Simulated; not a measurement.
The cost of calculations on InSiH6O2F

InSiH6O2F has 11 atoms, and is taken here as neutral and with spin multiplicity 1. A geometry optimisation at the PBE0/def2-SVP level (116 basis functions) needed 2.1 min, on 2 threads of an Arm Neoverse N1. Every run below took under five minutes.

Neighbour distances at the start: In–F 1.98 Å, In–O 1.98 Å, Si–H 1.46 to 1.50 Å, O–H 0.97 Å. No bond of normal length joins InH2O2F and SiH4, which come within 2.19 Å. Geometry optimisation, run with an electronic-structure code. Settings: def2-SVP (116 functions); core potential. PBE0 took 2.1 min on 2 threads of an Arm Neoverse N1. Result: energy −732.86981 hartree, dipole 2.18 D.

Neighbour distances at the start: In–F 1.98 Å, In–O 1.99 to 2.00 Å, Si–H 1.45 to 1.50 Å, O–H 0.97 Å. No bond of normal length joins InH2O2F and SiH4, which come within 2.19 Å. Geometry optimisation, computed with an electronic-structure code. Settings: def2-SVP (116 functions); core potential. B3LYP took 47 s on 2 threads of an Intel Xeon Platinum 8488C (Sapphire Rapids). Result: energy −733.34518 hartree, dipole 2.18 D.

The PBE0 run was launched with:
    dft run input.yaml --threads 2 --pin off --max-ram 3072MiB --backend cpu --events-out ev --progress --plain --runs-dir out

Times are wall-clock times, each measured once on a shared host, where other jobs can slow it. The program was a development build of December 2026, and later builds may differ in speed. Unless noted, its times include a search for a lower state from other starts. The results hold for the settings shown, and need not be converged.
